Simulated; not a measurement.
How long does B3LYP take for AlHCl?

AlHCl has 3 atoms, and is taken here as neutral and with spin multiplicity 2. A run at the B3LYP-D4/aug-cc-pVTZ level (123 basis functions) finished in 14 s, on 1 thread of an Arm Neoverse V2. Every run below took under a minute.

Neighbour distances: Cl–H 1.62 Å. No bond of normal length joins Al and HCl, which come within 2.59 Å. Single point with forces, run with an electronic-structure code. Settings: aug-cc-pVTZ (123 functions); unrestricted. B3LYP-D4 took 14 s on 1 thread of an Arm Neoverse V2. Result: energy −703.22553 hartree, dipole 3.83 D.

Another geometry was used too. Neighbour distances: Cl–H 1.46 Å. No bond of normal length joins Al and HCl, which come within 2.35 Å. Single point with forces, computed with an electronic-structure code. Settings: def2-SVPD (59 functions); unrestricted. PBE0-D4 took 2.1 s on 1 thread of an Arm Neoverse V1. Result: energy −702.68739 hartree, dipole 4.23 D.

The B3LYP-D4/aug-cc-pVTZ run was launched with:
    dft run input.yaml --threads 1 --pin off --max-ram 2560MiB --backend cpu --events-out ev --progress --plain --runs-dir out

Each time is the wall time of a single run on a host shared with other jobs, which makes it rough. The times of the program are those of a development build of December 2026. Unless noted, its times include a search for a lower state from other starts. Results belong to these settings; their convergence is not shown here.
